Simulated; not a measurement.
# Timings for SiC: PBE, HSE06 and more

The system is a crystal of composition SiC. A run at the HSE06 level (8 atoms, 4×4×4 k mesh) took 13 s, on 8 threads of an Intel Xeon 6975P-C (Granite Rapids).

Cell: 8 atoms, space group Cmc2_1, edges of 3.220, 5.239 and 5.298 Å, angles of 90°, 11.17 Å³ per atom. Single points with forces, stress and bands on a path, run with an electronic-structure code. Settings: no spin polarisation. Each one ran with 8 threads of an Intel Xeon 6975P-C (Granite Rapids).

| Method | Basis | k mesh | Gap (eV) | Pressure (GPa) | Largest force (eV/Å) | Wall time | Notes |
| --- | --- | --- | --- | --- | --- | --- | --- |
| PBE | PAW (an earlier set), 420 eV | 8×6×6 | 1.95 | −11.5 | 0.000 | 2.3 s | also fields on a grid |
| r²SCAN | PAW (an earlier set), 500 eV | 8×6×6 | 2.32 | −15.0 | 0.036 | 3.8 s |  |
| HSE06 | PAW (an earlier set), 420 eV | 4×4×4 | 2.86 | −16.3 | 0.038 | 13 s |  |

No ratio to PBE is drawn for r²SCAN or HSE06, since the runs differ in settings.

The HSE06 run was launched with `dft run input.yaml --threads 8 --pin off --max-ram 22528MiB --backend cpu --events-out ev --progress --plain --runs-dir out`.

Times are wall-clock times, each measured once on a shared host, where other jobs can slow it. The program was a development build of December 2026, and later builds may differ in speed. Gaps are read on the k mesh, which can miss the band edges. The results hold for the settings shown, and need not be converged.
